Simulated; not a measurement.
# Timings for CH4OSeSi: PBE, CCSD(T) and more

CH4OSeSi (SMILES O=C([SiH3])[SeH]) has 8 atoms, and is taken here as neutral and with spin multiplicity 1. A run at the CCSD(T)/def2-TZVPP level (208 basis functions) took 86 s, on 4 threads of an Arm Neoverse V1.

Neighbour distances include: C–Se 1.96 Å, Si–C 1.93 Å, C–O 1.20 Å, Se–H 1.47 Å. Single points, run with an electronic-structure code. Each one ran with 4 threads of an Arm Neoverse V1.

| Method | Basis | Energy (hartree) | Correlation energy (hartree) | HOMO–LUMO gap (eV) | Dipole (D) | Wall time | Notes |
| --- | --- | --- | --- | --- | --- | --- | --- |
| PBE-D4 | def2-TZVPP (208 functions) | −2806.18912 | – | 3.35 | 2.36 | 1.9 s | also forces |
| r²SCAN-D4 | def2-TZVPP (208 functions) | −2806.72492 | – | 3.73 | 2.53 | 4.2 s | also forces |
| PBE0-D4 | def2-TZVPP (208 functions) | −2806.28831 | – | 5.59 | – | 2.5 s |  |
| ωB97M-V | def2-TZVPP (208 functions) | −2806.61736 | – | 9.87 | 2.63 | 9.5 s | also forces |
| ωB97X-V | def2-TZVPP (208 functions) | −2806.51170 | – | 10.06 | – | 6.5 s |  |
| B2PLYP | def2-TZVPP (208 functions) | −2806.23657 | – | – | – | 4.4 s | 16 frozen orbitals |
| MP2 | def2-QZVPP (393 functions) | −2805.06166 | −1.12928 | – | – | 16 s | 16 frozen orbitals |
| CCSD(T) | def2-TZVPP (208 functions) | −2804.72238 | −0.85174 | – | – | 86 s | 16 frozen orbitals |

At the same numerical settings on the same kind of machine, r²SCAN-D4/def2-TZVPP took about 2.2 times as long as PBE-D4/def2-TZVPP, and ωB97M-V/def2-TZVPP about 4.9 times. No ratio to PBE-D4/def2-TZVPP is drawn for the other higher levels, since the runs differ in settings.

The CCSD(T)/def2-TZVPP run was launched with `dft run in.yaml --threads 4 --pin off --events-out ev --progress --plain --max-ram 10444MiB`.

Times are wall-clock times, each measured once on a shared host, where other jobs can slow it. The program was a development build of December 2026, and later builds may differ in speed. Unless noted, its times include a search for a lower state from other starts. Results belong to these settings; their convergence is not shown here.
